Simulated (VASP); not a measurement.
# The cost of calculations on NpOs2

The system is a crystal of composition NpOs2. A run at the r²SCAN+SOC level (6 atoms, 5×5×5 k mesh) finished in 88 min in VASP, with 1 MPI rank on an AMD EPYC 7R13 (Zen 3).

Cell: 6 atoms, space group Fd-3m, edges of 5.394 Å, angles of 60°, 18.50 Å³ per atom. Single points, computed with VASP 6.6.1. Settings: a 5×5×5 k mesh. Each one ran with 1 MPI rank on an AMD EPYC 7R13 (Zen 3).

| Method | Basis | Gap (eV) | Pressure (GPa) | Wall time | Notes |
| --- | --- | --- | --- | --- | --- |
| PBEsol | PAW (Np, Os), 600 eV | none | −20.9 | 5.3 min | no spin polarisation |
| r²SCAN+SOC | PAW (Np, Os), 800 eV | – | −14.3 | 88 min | noncollinear spin; also populations |

No ratio is drawn from the two times, since the runs differ in settings. The time of r²SCAN+SOC includes a first step with PBE, which took 27 min. A busy host probably lengthened the runs of PBEsol and r²SCAN+SOC.

Each step of the r²SCAN+SOC run was launched with `mpirun -np 1 vasp_ncl > vasp.out`.

Times are wall-clock times, each measured once on a shared host, where other jobs can slow it. Some runs may not have reached the lowest state. The results hold for the settings shown, and need not be converged.
